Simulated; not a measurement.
Timings for C10H20CoN2O4: PBE, RPA@PBE and more

C10H20CoN2O4 has 37 atoms, and is taken here with a charge of +1 and with spin multiplicity 5, which need not be its ground state. A run at the RPA@PBE/def2-SVP level (355 basis functions) took 8.0 s, on one NVIDIA H100 GPU and 2 threads of an AMD EPYC 7R13 (Zen 3), building on an earlier run.

Neighbour distances include: Co–O 1.96 Å, Co–N 2.14 to 2.15 Å, C–O 1.28 Å, C–C 1.41 to 1.50 Å. Single points, run with an electronic-structure code. Settings: unrestricted; no search from other starts; started from an earlier run. Each one ran with one NVIDIA H100 GPU and 2 threads of an AMD EPYC 7R13 (Zen 3).

Method      Basis                      Energy (hartree)  Correlation energy (hartree)  Wall time  Notes
PBE-D4      def2-TZVP (661 functions)  −2185.38015       –                             4.9 s      density fitting
r²SCAN-D4   def2-TZVP (661 functions)  −2186.12024       –                             8.5 s      density fitting
HF          def2-TZVP (661 functions)  −2180.34682       –                             6.0 s      density fitting
PBE0-D4     def2-TZVP (661 functions)  −2185.40479       –                             7.0 s      density fitting
r²SCANh-D4  def2-TZVP (661 functions)  −2186.04834       –                             12 s       density fitting
ωB97M-V     def2-TZVP (661 functions)  −2186.12368       –                             18 s       density fitting
MP2         def2-SVP (355 functions)   −2181.98250       −2.72308                      6.5 s      21 frozen orbitals
RPA@PBE     def2-SVP (355 functions)   −2183.40942       −4.47683                      8.0 s      21 frozen orbitals

No ratio to PBE-D4/def2-TZVP is drawn for the higher levels, because of different settings or a start from an earlier run.

The RPA@PBE/def2-SVP run was launched with:
    dft run in.yaml --threads 2 --pin off --events-out ev --progress --plain --max-ram 22528MiB --backend cuda --devices 0, --max-vram 18GiB

Each time is the wall time of a single run on a shared host, where other jobs can slow it. Other jobs may have used the GPU too. The times of the program are those of a development build of December 2026. The results hold for the settings shown, and need not be converged.
